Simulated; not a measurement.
# CH5AlBFO: results and run times by method

CH5AlBFO has 10 atoms, and is taken here as neutral and with spin multiplicity 1. A run at the CCSD(T)/def2-TZVPP level (236 basis functions) took 67 s, on 4 threads of a virtual AMD Turin. Every run below took under five minutes.

Neighbour distances include: Al–B 2.10 Å, C–F 1.34 Å, C–O 1.32 Å, B–C 1.46 Å. Single points, computed with an electronic-structure code. Hardware for each run: 4 threads of a virtual AMD Turin.

| Method | Basis | Energy (hartree) | Correlation energy (hartree) | HOMO–LUMO gap (eV) | Dipole (D) | Wall time | Notes |
| --- | --- | --- | --- | --- | --- | --- | --- |
| BLYP-D4 | def2-TZVPP (236 functions) | −483.49612 | – | 3.76 | – | 1.8 s |  |
| revPBE-D4 | def2-TZVPP (236 functions) | −483.42458 | – | 3.84 | – | 1.8 s |  |
| B97M-V | def2-TZVPP (236 functions) | −483.43287 | – | 4.26 | – | 4.7 s |  |
| r²SCAN-D4 | def2-TZVPP (236 functions) | −483.38817 | – | 4.31 | 2.16 | 3.0 s | also forces |
| CAM-B3LYP-D4 | def2-TZVPP (236 functions) | −483.45234 | – | 7.74 | – | 2.8 s |  |
| HSE06-D4 | def2-TZVPP (236 functions) | −483.14329 | – | 4.83 | – | 2.8 s |  |
| PBE0-D4 | def2-TZVPP (236 functions) | −483.16124 | – | 5.59 | – | 2.5 s |  |
| PBE-QIDH | def2-TZVPP (236 functions) | −483.02893 | – | – | – | 4.2 s | 9 frozen orbitals |
| MP2 | def2-QZVPP (448 functions) | −482.67244 | −0.91881 | – | – | 17 s | 9 frozen orbitals |
| RPA@PBE | def2-TZVPP (236 functions) | −483.05830 | −1.38653 | – | – | 4.5 s | 9 frozen orbitals |
| CCSD(T) | def2-TZVPP (236 functions) | −482.65424 | −0.91873 | – | – | 67 s | 9 frozen orbitals |

At the same numerical settings on the same kind of machine, PBE-QIDH/def2-TZVPP took about 2.3 times as long as BLYP-D4/def2-TZVPP, RPA@PBE/def2-TZVPP about 2.5 times and CCSD(T)/def2-TZVPP about 37 times. No ratio to BLYP-D4/def2-TZVPP is drawn for r²SCAN-D4/def2-TZVPP or MP2/def2-QZVPP, since the runs differ in settings.

Times are wall-clock times, each measured once on a shared host, where other jobs can slow it. The program was a development build of December 2026, and later builds may differ in speed. Unless noted, its times include a search for a lower state from other starts. The results hold for the settings shown, and need not be converged.
